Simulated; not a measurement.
# C3H7LiSn: results and run times by method

C3H7LiSn has 12 atoms, and is taken here as neutral and with spin multiplicity 1. A run at the r²SCAN-D4/def2-SVP level (112 basis functions) took 3.6 s, on 2 threads of an Arm Neoverse V1. Every run below took under ten seconds.

Neighbour distances include: Sn–C 2.27 Å, Li–Sn 2.82 Å, C–C 1.33 to 1.47 Å, Li–C 2.29 to 2.35 Å. Single points, run with an electronic-structure code. Hardware for each run: 2 threads of an Arm Neoverse V1.
- r²SCAN-D4 (def2-SVP, 112 functions; no search from other starts; core potential): 3.6 s; energy −340.14837 hartree
- HF (STO-3G, 54 functions): 0.52 s; energy −6086.81112 hartree

No cost ratio is given, since the runs differ in settings.

The r²SCAN-D4/def2-SVP run was launched with `dft run input.yaml --threads 2 --pin off --max-ram 4350MiB --events-out events.jsonl --progress --plain --runs-dir runs`.

Times are wall-clock times, each measured once on a shared host, where other jobs can slow it. The times of the program are those of a development build of December 2026. Unless noted, its times include a search for a lower state from other starts. Results belong to these settings; their convergence is not shown here.
